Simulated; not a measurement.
# Timings for C2H7InO: LDA, CCSD(T) and more

C2H7InO (SMILES C[O][InH][CH3]) has 11 atoms, and is taken here as neutral and with spin multiplicity 1. A run at the CCSD(T)/def2-TZVPP level (241 basis functions) needed 3.1 min, on 4 threads of an Arm Neoverse V2. Every run below took under five minutes.

Neighbour distances include: In–O 2.00 Å, In–C 2.14 Å, C–O 1.40 Å, In–H 1.71 Å. Single points, run with an electronic-structure code. Settings: core potential. Hardware for each run: 4 threads of an Arm Neoverse V2.

| Method | Basis | Energy (hartree) | Correlation energy (hartree) | HOMO–LUMO gap (eV) | Dipole (D) | Wall time | Notes |
| --- | --- | --- | --- | --- | --- | --- | --- |
| LDA | def2-TZVPP (241 functions) | −344.19897 | – | 3.77 | – | 1.2 s |  |
| revPBE-D4 | def2-TZVPP (241 functions) | −345.85300 | – | 3.86 | – | 2.0 s |  |
| B97M-V | def2-TZVPP (241 functions) | −345.81366 | – | 4.18 | – | 9.5 s |  |
| r²SCAN-D4 | def2-TZVPP (241 functions) | −345.81580 | – | 4.35 | 2.26 | 4.5 s | also forces |
| HSE06-D4 | def2-TZVPP (241 functions) | −345.64328 | – | 5.17 | – | 3.0 s |  |
| LC-ωPBE | def2-TZVPP (241 functions) | −345.77303 | – | 10.56 | – | 2.6 s |  |
| PBE0-D4 | def2-TZVPP (241 functions) | −345.65376 | – | 5.93 | – | 2.7 s |  |
| PBE-QIDH | def2-TZVPP (241 functions) | −345.42357 | – | – | – | 5.5 s | 7 frozen orbitals |
| MP2 | def2-QZVPP (463 functions) | −345.06085 | −1.12349 | – | – | 19 s | 7 frozen orbitals |
| RPA@PBE | def2-TZVPP (241 functions) | −345.27862 | −1.40993 | – | – | 7.0 s | 7 frozen orbitals |
| CCSD(T) | def2-TZVPP (241 functions) | −344.87989 | −0.95196 | – | – | 3.1 min | 7 frozen orbitals |

At the same numerical settings on the same kind of machine, PBE-QIDH/def2-TZVPP took about 4.4 times as long as LDA/def2-TZVPP, RPA@PBE/def2-TZVPP about 5.6 times and CCSD(T)/def2-TZVPP about 150 times. No ratio to LDA/def2-TZVPP is drawn for r²SCAN-D4/def2-TZVPP or MP2/def2-QZVPP, since the runs differ in settings.

The CCSD(T)/def2-TZVPP run was launched with `dft run in.yaml --threads 4 --pin off --events-out ev --progress --plain --max-ram 10444MiB`.

Each time is the wall time of a single run on a host shared with other jobs, which makes it rough. The program was a development build of December 2026, and later builds may differ in speed. Unless noted, its times include a search for a lower state from other starts. The results hold for the settings shown, and need not be converged.
